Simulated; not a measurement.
# Timings for CH2B2O: PBE, CCSD(T) and more

CH2B2O has 6 atoms, and is taken here as neutral and with spin multiplicity 1. A run at the CCSD(T)/def2-TZVPP level (152 basis functions) needed 13 s, on 2 threads of an Intel Xeon Platinum 8259CL (Cascade Lake). Every run below took under a minute.

Neighbour distances include: C–O 1.65 Å, B–O 1.34 Å, B–C 1.37 Å, B–B 1.66 Å. Single points, run with an electronic-structure code. Settings: def2-TZVPP (152 functions). Each one ran with 2 threads of an Intel Xeon Platinum 8259CL (Cascade Lake).

| Method | Energy (hartree) | Correlation energy (hartree) | HOMO–LUMO gap (eV) | Wall time | Notes |
| --- | --- | --- | --- | --- | --- |
| PBE-D4 | −163.94738 | – | – | 1.3 s |  |
| r²SCAN-D4 | −164.05690 | – | – | 2.3 s |  |
| B3LYP-D4 | −164.16684 | – | – | 1.7 s |  |
| PBE0-D4 | −163.95033 | – | 4.69 | 1.6 s |  |
| ωB97M-V | −164.09436 | – | – | 4.7 s |  |
| CCSD(T) | −163.79889 | −0.62950 | – | 13 s | 4 frozen orbitals |

At the same numerical settings on the same kind of machine, r²SCAN-D4 took about 1.8 times as long as PBE-D4, ωB97M-V about 3.6 times and CCSD(T) about 9.6 times.

The CCSD(T) run was launched with `dft run in.yaml --threads 2 --pin off --events-out ev --progress --plain --max-ram 4352MiB`.

Times are wall-clock times, each measured once on a shared host, where other jobs can slow it. The times of the program are those of a development build of December 2026. Unless noted, its times include a search for a lower state from other starts. The results hold for the settings shown, and need not be converged.
